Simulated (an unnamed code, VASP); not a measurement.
# What PBE and HSE06 cost for Si24O48F

The system is a supercell of composition Si24O48F with a charge of −1 per cell. A run at the HSE06 level (73 atoms, 1×1×1 shifted k mesh) finished in 4.1 min in the unnamed code, on 7 threads of an Arm Neoverse V2.

Cell: 73 atoms, edges of 9.902, 9.902 and 10.886 Å, angles of 90°, 90° and 120°, 12.66 Å³ per atom. Single points with forces, populations and analysis of states, computed with the unnamed code. Settings: a 1×1×1 shifted k mesh; no spin polarisation; symmetry off.

| Method | Basis | Gap (eV) | Largest force (eV/Å) | Wall time | Hardware |
| --- | --- | --- | --- | --- | --- |
| LDA | PAW, 420 eV | 5.54 | 0.307 | 3.0 s | 1 × NVIDIA H100 + 4 threads, AMD EPYC 7R13 (Zen 3) |
| PBE | PAW, 420 eV | 5.75 | 0.171 | 3.0 s | 1 × NVIDIA H100 + 4 threads, AMD EPYC 7R13 (Zen 3) |
| r²SCAN | PAW, 500 eV | 6.40 | 0.281 | 4.8 s | 1 × NVIDIA H100 + 4 threads, AMD EPYC 7R13 (Zen 3) |
| HSE06 | PAW, 420 eV | 7.63 | 0.371 | 4.1 min | 7 threads, Arm Neoverse V2 |
| PBE0 | PAW, 420 eV | 8.40 | 0.378 | 18 s | 1 × NVIDIA H100 + 4 threads, AMD EPYC 7R13 (Zen 3) |

No ratio to PBE is drawn for r²SCAN, HSE06 or PBE0, because of different hardware or settings or a GPU on a shared host. The gap is 1.88 eV wider with HSE06 than with PBE.

Another structure of this composition: 73 atoms, edges of 10.042, 10.042 and 11.019 Å, angles of 90°, 90° and 120°, 13.18 Å³ per atom. Single points with forces and stress, computed with VASP 6.6.1. Settings: a 1×1×1 k mesh; no spin polarisation.

| Method | Basis | Largest force (eV/Å) | Notes |
| --- | --- | --- | --- |
| PBE | PAW (F, O, Si), 520 eV | 0.174 | also fields on a grid |
| r²SCAN | PAW (F, O, Si), 580 eV | 0.433 |  |
| HSE06 | PAW (F, O, Si), 520 eV | 0.530 | PRECFOCK = Fast; also fields on a grid |

The HSE06 (unnamed code) run was launched with `dft run in.yaml --threads 7 --pin off --max-ram 13300MiB --runs-dir r --events-out ev --progress --plain`.

Each time is the wall time of a single run on a shared host, where other jobs can slow it. Other jobs may have used the GPU too. The times of the unnamed code are those of a development build of December 2026. Gaps lie between the cell's highest filled and lowest empty level on the k mesh. The 1×1×1 mesh is coarse, and a denser one would cost more. Results belong to these settings; their convergence is not shown here.
